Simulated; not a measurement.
# What PBE and CCSD(T) cost for CHBN

CHBN has 4 atoms, and is taken here as neutral and with spin multiplicity 6, which need not be its ground state. A run at the CCSD(T)/cc-pVDZ level (47 basis functions) needed 23 s, on 1 thread of an AMD EPYC.

Neighbour distances: C–N 1.25 Å, B–N 1.28 Å, B–H 1.17 Å. Single points, run with an electronic-structure code. Each run used 1 thread of an AMD EPYC.

| Method | Basis | Energy (hartree) | Correlation energy (hartree) | Dipole (D) | Wall time | Notes |
| --- | --- | --- | --- | --- | --- | --- |
| PBE | cc-pVDZ (47 functions) | −117.62724 | – | – | 9.0 s | unrestricted |
| r²SCAN | cc-pVDZ (47 functions) | −117.73475 | – | 1.90 | 8.5 s | unrestricted; also forces |
| HF | cc-pVDZ (47 functions) | −117.17906 | – | – | 2.9 s | unrestricted |
| B3LYP | cc-pVDZ (47 functions) | −117.78394 | – | – | 2.7 s | unrestricted |
| r²SCAN0 | cc-pVDZ (47 functions) | −117.72728 | – | – | 9.0 s | unrestricted |
| ωB97M-V | cc-pVDZ (47 functions) | −117.72833 | – | 1.62 | 17 s | unrestricted; also forces |
| PBE-QIDH | cc-pVDZ (47 functions) | −117.59297 | – | – | 6.5 s | 3 frozen orbitals; unrestricted |
| RPA@PBE | cc-pVDZ (47 functions) | −117.58689 | −0.43021 | – | 11 s | 3 frozen orbitals; unrestricted |
| FIC-NEVPT4(SD)(9,7) | STO-3G (16 functions) | −115.70978 | – | – | 3.8 s | frozen core; restricted open-shell |
| BCCD | cc-pVDZ (47 functions) | −117.44260 | −0.26354 | – | 12 s | 3 frozen orbitals; unrestricted |
| CCSD(T) | cc-pVDZ (47 functions) | −117.45111 | −0.27205 | – | 23 s | 3 frozen orbitals; unrestricted; also forces |
| full CI | STO-3G (16 functions) | −115.73867 | – | – | 4.2 s | 3 frozen orbitals; restricted open-shell; also forces |

No ratio to PBE/cc-pVDZ is drawn for the higher levels, because of different settings or searches for a lower state.

The CCSD(T)/cc-pVDZ run was launched with `dft run in.yaml --threads 1 --pin off --events-out ev --progress --plain --max-ram 2393MiB`.

Times are wall-clock times, each measured once on a shared host, where other jobs can slow it. The times of the program are those of a development build of December 2026. Unless noted, its times include a search for a lower state from other starts. The results hold for the settings shown, and need not be converged.
